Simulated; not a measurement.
# The cost of calculations on C3H8AlK

C3H8AlK has 13 atoms, and is taken here as neutral and with spin multiplicity 1. A run at the CCSD(T)/def2-SVP level (124 basis functions) needed 32 s, on 2 threads of an Arm Neoverse N1.

Neighbour distances include: K–Al 3.21 Å, K–C 2.90 Å, Al–C 1.98 to 2.04 Å, C–C 1.52 to 1.55 Å. Single points, computed with an electronic-structure code. Each one ran with 2 threads of an Arm Neoverse N1.

| Method | Basis | Energy (hartree) | Correlation energy (hartree) | Wall time | Notes |
| --- | --- | --- | --- | --- | --- |
| MP2 | def2-TZVPP (280 functions) | −960.14304 | −0.79778 | 16 s | 13 frozen orbitals |
| CCSD(T) | def2-SVP (124 functions) | −959.70348 | −0.64515 | 32 s | 13 frozen orbitals |

No cost ratio is given, since the runs differ in settings.

The CCSD(T)/def2-SVP run was launched with `dft run input.yaml --threads 2 --pin off --max-ram 4350MiB --events-out events.jsonl --progress --plain --runs-dir runs`.

Times are wall-clock times, each measured once on a shared host, where other jobs can slow it. The times of the program are those of a development build of December 2026. Unless noted, its times include a search for a lower state from other starts. The results hold for the settings shown, and need not be converged.
